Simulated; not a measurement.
# Si2NH5ClF at 8 levels of theory: results, times and hardware

Si2NH5ClF (SMILES F[SiH2]N[SiH2]Cl) has 10 atoms, and is taken here as neutral and with spin multiplicity 1. A run at the CCSD(T)/def2-TZVPP level (258 basis functions) needed 2.5 s, on one NVIDIA H100 GPU and 2 threads of an AMD EPYC 7R13 (Zen 3). Every run below took under a minute.

Neighbour distances include: Si–Cl 2.06 Å, Si–F 1.60 Å, Si–N 1.71 to 1.72 Å, Si–H 1.48 Å. Single points, run with an electronic-structure code.

| Method | Basis | Energy (hartree) | Correlation energy (hartree) | HOMO–LUMO gap (eV) | Dipole (D) | Wall time | Hardware | Notes |
| --- | --- | --- | --- | --- | --- | --- | --- | --- |
| PBE-D4 | def2-TZVPP (258 functions) | −1196.41452 | – | 6.42 | 1.03 | 4.1 s | 2 threads, AMD EPYC 7R13 (Zen 3) | also forces |
| r²SCAN-D4 | def2-TZVPP (258 functions) | −1196.91647 | – | 7.17 | 1.05 | 8.0 s | 2 threads, AMD EPYC 7R13 (Zen 3) | also forces |
| B3LYP-D4 | def2-TZVPP (258 functions) | −1197.14358 | – | 8.16 | 1.02 | 8.5 s | 2 threads, AMD EPYC 7R13 (Zen 3) | also forces |
| PBE0-D4 | def2-TZVPP (258 functions) | −1196.51703 | – | 8.66 | – | 6.0 s | 2 threads, AMD EPYC 7R13 (Zen 3) |  |
| ωB97M-V | def2-TZVPP (258 functions) | −1196.95702 | – | 12.59 | 1.04 | 16 s | 2 threads, AMD EPYC 7R13 (Zen 3) | also forces |
| B2PLYP | def2-TZVPP (258 functions) | −1196.60481 | – | – | – | 9.6 s | 2 threads, AMD EPYC 7R13 (Zen 3) | 17 frozen orbitals |
| MP2 | def2-QZVPP (474 functions) | −1195.47079 | −0.96929 | – | – | 2.6 s | 1 × NVIDIA H100 + 2 threads, AMD EPYC 7R13 (Zen 3) | 17 frozen orbitals |
| CCSD(T) | def2-TZVPP (258 functions) | −1195.43518 | −0.97314 | – | – | 2.5 s | 1 × NVIDIA H100 + 2 threads, AMD EPYC 7R13 (Zen 3) | 17 frozen orbitals |

No ratio to PBE-D4/def2-TZVPP is drawn for the higher levels, because of different hardware or settings or possibly different loads on the hosts.

Neighbour distances at the start include: Si–Cl 2.00 Å, Si–F 1.61 Å, Si–N 1.73 Å, Si–H 1.45 to 1.46 Å. Geometry optimisation, computed with an electronic-structure code. Settings: def2-TZVP (203 functions). PBE0-D4 took 35 s on one NVIDIA H100 GPU and 2 threads of an AMD EPYC 7R13 (Zen 3). Result: energy −1196.51517 hartree, dipole 1.05 D.

The CCSD(T)/def2-TZVPP run was launched with `dft run in.yaml --threads 2 --pin off --events-out ev --progress --plain --max-ram 22528MiB --backend cuda --devices 0, --max-vram 18GiB`.

Each time is the wall time of a single run on a host shared with other jobs, which makes it rough. Other jobs may have used the GPU too. The program was a development build of December 2026, and later builds may differ in speed. Unless noted, its times include a search for a lower state from other starts. The results hold for the settings shown, and need not be converged.
